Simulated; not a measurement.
# How long does CCSD(T) take for CH4AlBSi?

CH4AlBSi (SMILES [BH2][AlH][Si]#C) has 8 atoms, and is taken here as neutral and with spin multiplicity 1. A run at the CCSD(T)/def2-TZVPP level (202 basis functions) took 2.4 min, on 8 threads of an Arm Neoverse N1. Every run below took under five minutes.

Neighbour distances include: Al–Si 2.53 Å, Si–C 1.79 Å, Al–B 2.16 Å, Al–H 1.64 Å. The geometry need not be a minimum. Single points with forces, computed with an electronic-structure code. Settings: def2-TZVPP (202 functions). Hardware for each run: 8 threads of an Arm Neoverse N1.

| Method | Energy (hartree) | Correlation energy (hartree) | HOMO–LUMO gap (eV) | Dipole (D) | Wall time | Notes |
| --- | --- | --- | --- | --- | --- | --- |
| LDA | −594.22494 | – | – | 3.05 | 1.8 s |  |
| PBE-D4 | −596.73842 | – | – | 3.05 | 2.1 s |  |
| r²SCAN-D4 | −597.01159 | – | – | 3.32 | 3.1 s |  |
| PBE0-D4 | −596.78251 | – | 2.75 | 3.74 | 2.4 s |  |
| r²SCAN0-D4 | −596.98503 | – | – | 3.83 | 3.8 s |  |
| ωB97M-V | −597.02208 | – | – | 4.34 | 7.0 s |  |
| CCSD(T) | −596.07647 | −0.53790 | – | – | 2.4 min | 12 frozen orbitals |

At the same numerical settings on the same kind of machine, r²SCAN-D4 took about 1.4 times as long as PBE-D4, ωB97M-V about 3.3 times and CCSD(T) about 66 times.

The CCSD(T) run was launched with `dft run in.yaml --threads 8 --pin off --events-out ev --progress --plain --max-ram 10444MiB`.

Times are wall-clock times, each measured once on a shared host, where other jobs can slow it. The program was a development build of December 2026, and later builds may differ in speed. Unless noted, its times include a search for a lower state from other starts. Results belong to these settings; their convergence is not shown here.
